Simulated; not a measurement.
C2H5AlGe: results and run times by method

C2H5AlGe has 9 atoms, and is taken here as neutral and with spin multiplicity 1. A run at the r²SCAN-D4/def2-SVP level (103 basis functions) finished in 3.3 s, on 2 threads of an Intel Xeon at 2.5 GHz (Skylake/Cascade Lake).

Neighbour distances include: Al–Ge 2.73 Å, Ge–C 1.97 Å, Al–C 1.99 Å, C–C 1.36 Å. Single points, computed with an electronic-structure code. Each run used 2 threads of an Intel Xeon at 2.5 GHz (Skylake/Cascade Lake).

Method     Basis                     Energy (hartree)  HOMO–LUMO gap (eV)  Wall time  Notes
r²SCAN-D4  def2-SVP (103 functions)  −2398.08005       2.23                3.3 s      no search from other starts
HF         STO-3G (42 functions)     −2368.37494       –                   0.63 s

No cost ratio is given, since the runs differ in settings.

The r²SCAN-D4/def2-SVP run was launched with:
    dft run input.yaml --threads 2 --pin off --max-ram 4350MiB --events-out events.jsonl --progress --plain --runs-dir runs

Each time is the wall time of a single run on a host shared with other jobs, which makes it rough. The program was a development build of December 2026, and later builds may differ in speed. Unless noted, its times include a search for a lower state from other starts. The results hold for the settings shown, and need not be converged.
